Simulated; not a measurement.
C2H7BCl2O at 11 levels of theory: results, times and hardware

C2H7BCl2O (SMILES C[OH+][B-](C)(Cl)Cl) has 13 atoms, and is taken here as neutral and with spin multiplicity 1. A run at the CCSD(T)/def2-TZVPP level (306 basis functions) took 22 min, on 4 threads of an Arm Neoverse V1.

Neighbour distances include: B–Cl 1.82 to 1.85 Å, C–O 1.45 Å, B–O 1.64 Å, B–C 1.58 Å. Single points, computed with an electronic-structure code. Hardware for each run: 4 threads of an Arm Neoverse V1.

Method        Basis                       Energy (hartree)  Correlation energy (hartree)  HOMO–LUMO gap (eV)  Dipole (D)  Wall time  Notes
LDA           def2-TZVPP (306 functions)  −1096.53885       –                             5.50                –           3.0 s
revPBE-D4     def2-TZVPP (306 functions)  −1100.89514       –                             5.62                –           4.6 s
B97M-V        def2-TZVPP (306 functions)  −1100.84771       –                             6.26                –           19 s
r²SCAN-D4     def2-TZVPP (306 functions)  −1100.93253       –                             6.49                5.13        10 s       also forces
CAM-B3LYP-D4  def2-TZVPP (306 functions)  −1101.04279       –                             10.05               –           10 s
HSE06-D4      def2-TZVPP (306 functions)  −1100.55921       –                             7.10                –           9.0 s
PBE0-D4       def2-TZVPP (306 functions)  −1100.58579       –                             7.87                –           8.0 s
B2PLYP        def2-TZVPP (306 functions)  −1100.67999       –                             –                   –           15 s       14 frozen orbitals
MP2           def2-QZVPP (578 functions)  −1099.76253       −1.18626                      –                   –           60 s       14 frozen orbitals
RPA@PBE       def2-TZVPP (306 functions)  −1100.27368       −1.79521                      –                   –           11 s       14 frozen orbitals
CCSD(T)       def2-TZVPP (306 functions)  −1099.74852       −1.20571                      –                   –           22 min     14 frozen orbitals

At the same numerical settings on the same kind of machine, B2PLYP/def2-TZVPP took about 4.8 times as long as LDA/def2-TZVPP, RPA@PBE/def2-TZVPP about 3.7 times and CCSD(T)/def2-TZVPP about 430 times. No ratio to LDA/def2-TZVPP is drawn for r²SCAN-D4/def2-TZVPP or MP2/def2-QZVPP, since the runs differ in settings.

The CCSD(T)/def2-TZVPP run was launched with:
    dft run in.yaml --threads 4 --pin off --events-out ev --progress --plain --max-ram 11315MiB

Each time is the wall time of a single run on a host shared with other jobs, which makes it rough. The program was a development build of December 2026, and later builds may differ in speed. Unless noted, its times include a search for a lower state from other starts. The results hold for the settings shown, and need not be converged.
